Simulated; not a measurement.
# Timings for K4Bi2: PBE, RPA@PBE and more

K4Bi2 has 6 atoms, and is taken here with a charge of +1 and with spin multiplicity 2. A run at the RPA@PBE/def2-TZVP level (232 basis functions) needed 30 s, on 4 threads of an Arm Neoverse V1, building on an earlier run. Every run below took under five minutes.

Neighbour distances: Bi–Bi 3.05 Å, K–Bi 3.29 to 3.52 Å, K–K 4.77 Å. Single points, run with an electronic-structure code. Settings: def2-TZVP (232 functions); unrestricted; no search from other starts; core potential; started from an earlier run. Hardware for each run: 4 threads of an Arm Neoverse V1.

| Method | Energy (hartree) | Correlation energy (hartree) | Wall time | Notes |
| --- | --- | --- | --- | --- |
| PBE-D4 | −2828.18181 | – | 19 s | also forces |
| B97M-V | −2828.34668 | – | 63 s |  |
| r²SCAN-D4 | −2829.05446 | – | 41 s |  |
| B3LYP-D4 | −2829.20085 | – | 27 s |  |
| BHLYP-D4 | −2828.81089 | – | 41 s |  |
| PBE0-D4 | −2828.32445 | – | 31 s |  |
| MP2 | −2825.29558 | −1.51643 | 28 s | 28 frozen orbitals |
| RPA@PBE | −2825.78981 | −2.06765 | 30 s | 28 frozen orbitals |

No ratio to PBE-D4 is drawn for the higher levels, since the runs differ in settings.

The RPA@PBE run was launched with `dft run in.yaml --threads 4 --pin off --events-out ev --progress --plain --max-ram 4787MiB`.

Times are wall-clock times, each measured once on a shared host, where other jobs can slow it. The program was a development build of December 2026, and later builds may differ in speed. Results belong to these settings; their convergence is not shown here.
